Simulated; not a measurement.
# GeCl4 at 8 levels of theory: results, times and hardware

GeCl4 has 5 atoms, and is taken here as neutral and with spin multiplicity 1. A run at the CCSD(T)/def2-TZVPP level (216 basis functions) finished in 2.1 min, on 4 threads of an Arm Neoverse V2, building on an earlier run. Every run below took under five minutes.

Neighbour distances: Ge–Cl 2.21 to 2.71 Å, Cl–Cl 2.14 Å. Single points, run with an electronic-structure code. Settings: no search from other starts. Hardware for each run: 4 threads of an Arm Neoverse V2.

| Method | Basis | Energy (hartree) | Correlation energy (hartree) | HOMO–LUMO gap (eV) | Dipole (D) | Wall time | Notes |
| --- | --- | --- | --- | --- | --- | --- | --- |
| PBE-D4 | def2-TZVP (196 functions) | −3916.87211 | – | 2.21 | 1.88 | 2.2 s | started from an earlier run; also forces |
| r²SCAN-D4 | def2-TZVP (196 functions) | −3917.78373 | – | 2.45 | – | 4.3 s | started from an earlier run |
| HF | STO-3G (54 functions) | −3870.09743 | – | 9.50 | – | 0.20 s |  |
| CAM-B3LYP-D4 | def2-TZVP (196 functions) | −3918.08665 | – | 6.40 | – | 4.0 s | started from an earlier run |
| LC-ωPBE | def2-TZVP (196 functions) | −3917.10370 | – | 8.68 | – | 2.6 s | started from an earlier run |
| PBE0-D4 | def2-TZVP (196 functions) | −3917.04976 | – | 4.08 | – | 4.1 s | started from an earlier run |
| MP2 | def2-TZVP (196 functions) | −3914.42575 | −0.98633 | – | – | 2.8 s | 29 frozen orbitals; started from an earlier run |
| CCSD(T) | def2-TZVPP (216 functions) | −3914.54626 | −1.10662 | – | – | 2.1 min | 29 frozen orbitals; started from an earlier run |

No ratio to PBE-D4/def2-TZVP is drawn for the higher levels, since the runs differ in settings.

The CCSD(T)/def2-TZVPP run was launched with `dft run in.yaml --threads 4 --pin off --events-out ev --progress --plain --max-ram 4787MiB`.

Times are wall-clock times, each measured once on a host shared with other jobs, which makes it rough. The times of the program are those of a development build of December 2026. Results belong to these settings; their convergence is not shown here.
